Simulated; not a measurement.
# NaAlSi2H3Br: results and run times by method

NaAlSi2H3Br has 8 atoms, and is taken here as neutral and with spin multiplicity 1. A run at the r²SCAN-D4/def2-SVP level (116 basis functions) took 3.0 s, on 2 threads of an Arm Neoverse V1.

Neighbour distances include: Al–Br 2.30 Å, Si–Si 2.34 Å, Al–Si 2.38 to 2.44 Å, Na–Si 2.89 Å. Single points, computed with an electronic-structure code. Each one ran with 2 threads of an Arm Neoverse V1.

| Method | Basis | Energy (hartree) | Wall time | Notes |
| --- | --- | --- | --- | --- |
| r²SCAN-D4 | def2-SVP (116 functions) | −3558.93733 | 3.0 s | no search from other starts |
| HF | STO-3G (57 functions) | −3516.40778 | 0.38 s |  |

No cost ratio is given, since the runs differ in settings.

The r²SCAN-D4/def2-SVP run was launched with `dft run input.yaml --threads 2 --pin off --max-ram 4350MiB --events-out events.jsonl --progress --plain --runs-dir runs`.

Times are wall-clock times, each measured once on a host shared with other jobs, which makes it rough. The program was a development build of December 2026, and later builds may differ in speed. Unless noted, its times include a search for a lower state from other starts. The results hold for the settings shown, and need not be converged.
